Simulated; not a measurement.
How long does PBE0 take for C5H15MoN3?

C5H15MoN3 has 24 atoms, and is taken here with a charge of −1 and with spin multiplicity 2. A run at the PBE0-D4/def2-TZVP level (378 basis functions) took 2.0 min, on 4 threads of an Arm Neoverse N1. Every run below took under five minutes.

Neighbour distances include: Mo–N 1.96 Å, Mo–C 1.74 Å, C–C 1.49 to 1.55 Å, N–H 1.02 to 1.03 Å. Single points, run with an electronic-structure code. Settings: def2-TZVP (378 functions); unrestricted; no search from other starts; core potential. Each one ran with 4 threads of an Arm Neoverse N1.

Method     Energy (hartree)  Wall time  Notes
PBE-D4     −431.78936        35 s       started from an earlier run
revPBE-D4  −432.22691        37 s       started from an earlier run
PBE0-D4    −431.75766        2.0 min

No ratio to PBE-D4 is drawn for PBE0-D4, since the runs differ in settings. The highest filled level lies above zero in at least one run, where the extra charge is then held only by the finite basis.

The PBE0-D4 run was launched with:
    dft run in.yaml --threads 4 --pin off --events-out ev --progress --plain --max-ram 6963MiB

Times are wall-clock times, each measured once on a shared host, where other jobs can slow it. The times of the program are those of a development build of December 2026. Results belong to these settings; their convergence is not shown here.
